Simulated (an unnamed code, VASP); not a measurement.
# Cs2Be6AgIn at 2 levels of theory: results, times and hardware

The system is a crystal of composition Cs2Be6AgIn. A relaxation of cell and atoms at the r²SCAN level (10 atoms, 7×7×7 k mesh) needed 2.0 min in the unnamed code, on 2 threads of an Intel Xeon Platinum 8488C (Sapphire Rapids), building on an earlier run.

Starting cell: 10 atoms, space group Fm-3m, edges of 6.378 Å, angles of 60°, 18.35 Å³ per atom. Relaxation of cell and atoms, computed with the unnamed code. Further output: DOS, Bader charges, populations and fields on a grid. Settings: plane waves to 500 eV with PAW; a 7×7×7 k mesh; no spin polarisation; started from an earlier run. r²SCAN took 2.0 min on 2 threads of an Intel Xeon Platinum 8488C (Sapphire Rapids). Result: relaxed volume 22.78 Å³/atom, no gap.

Another cell: 10 atoms, space group Fm-3m, edges of 6.282 Å, angles of 60°, 17.53 Å³ per atom. Single point with forces, stress and fields on a grid, computed with VASP 6.6.1. Settings: plane waves to 520 eV with PAW (Ag, Be, Cs_sv, In_d); a 5×5×5 k mesh; no spin polarisation; PBE. Result: no gap, pressure 16.1 GPa, largest force 2.900 eV/Å.

The forces show that the atoms are well away from equilibrium.

The r²SCAN run was launched with `dft run input.yaml --threads 2 --pin off --max-ram 3584MiB --backend cpu --events-out ev --progress --plain --runs-dir out`.

Times are wall-clock times, each measured once on a shared host, where other jobs can slow it. The unnamed code was a development build of December 2026, and later builds may differ in speed. Results belong to these settings; their convergence is not shown here.
